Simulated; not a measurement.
# Timings for C4H2ClN3: r²SCAN, CCSD(T) and more

C4H2ClN3 (SMILES N#Cc1ncc(Cl)[nH]1) has 10 atoms, and is taken here as neutral and with spin multiplicity 1. A run at the CCSD(T)/def2-SVP level (126 basis functions) took 25 s, on 2 threads of an Intel Xeon at 2.7 GHz. Every run below took under a minute.

Neighbour distances include: C–Cl 1.71 Å, C–N 1.16 to 1.38 Å, C–C 1.39 to 1.43 Å, N–H 1.01 Å. Single points, computed with an electronic-structure code. Each run used 2 threads of an Intel Xeon at 2.7 GHz.
- MP2 (def2-TZVPP, 287 functions; 12 frozen orbitals): 14 s; energy −776.96890 hartree, correlation energy −1.39000 hartree
- CCSD(T) (def2-SVP, 126 functions; 12 frozen orbitals): 25 s; energy −776.25507 hartree, correlation energy −1.19487 hartree

No cost ratio is given, since the runs differ in settings.

Another geometry was used too. Neighbour distances include: C–Cl 1.70 Å, C–N 1.15 to 1.37 Å, C–C 1.38 to 1.40 Å, N–H 1.01 Å. Single point, run with an electronic-structure code. Settings: def2-SVP (126 functions); no search from other starts. r²SCAN-D4 took 2.2 s on 2 threads of an Intel Xeon at 2.7 GHz. Result: energy −777.47180 hartree.

The CCSD(T)/def2-SVP run was launched with `dft run input.yaml --threads 2 --pin off --max-ram 4350MiB --events-out events.jsonl --progress --plain --runs-dir runs`.

Each time is the wall time of a single run on a host shared with other jobs, which makes it rough. The program was a development build of December 2026, and later builds may differ in speed. Unless noted, its times include a search for a lower state from other starts. Results belong to these settings; their convergence is not shown here.
